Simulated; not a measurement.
How long does PBE0 take for MgBH2OF?

MgBH2OF has 6 atoms, and is taken here as neutral and with spin multiplicity 1. A geometry optimisation at the PBE0-D4/def2-TZVP level (137 basis functions) finished in 2.1 min, on 2 threads of an Arm Neoverse V2. Every run below took under five minutes.

Neighbour distances at the start include: Mg–F 2.30 Å, Mg–B 2.55 Å, B–O 1.32 Å, F–H 0.95 Å. Geometry optimisation, computed with an electronic-structure code. Settings: def2-TZVP (137 functions). PBE0-D4 took 2.1 min on 2 threads of an Arm Neoverse V2. Result: energy −400.92284 hartree, dipole 6.84 D.

Neighbour distances at the start include: Mg–F 1.76 Å, Mg–B 2.28 Å, B–O 1.36 Å, F–H 0.91 Å. Geometry optimisation, computed with an electronic-structure code. Settings: def2-SVP (70 functions). PBE-D4 took 16 s on 2 threads of an Arm Neoverse V2. Result: energy −400.58991 hartree, dipole 1.81 D.

The PBE0-D4/def2-TZVP run was launched with:
    dft run in.yaml --threads 2 --pin off --events-out ev --progress --plain --max-ram 4352MiB

Times are wall-clock times, each measured once on a host shared with other jobs, which makes it rough. The program was a development build of December 2026, and later builds may differ in speed. Unless noted, its times include a search for a lower state from other starts. The results hold for the settings shown, and need not be converged.
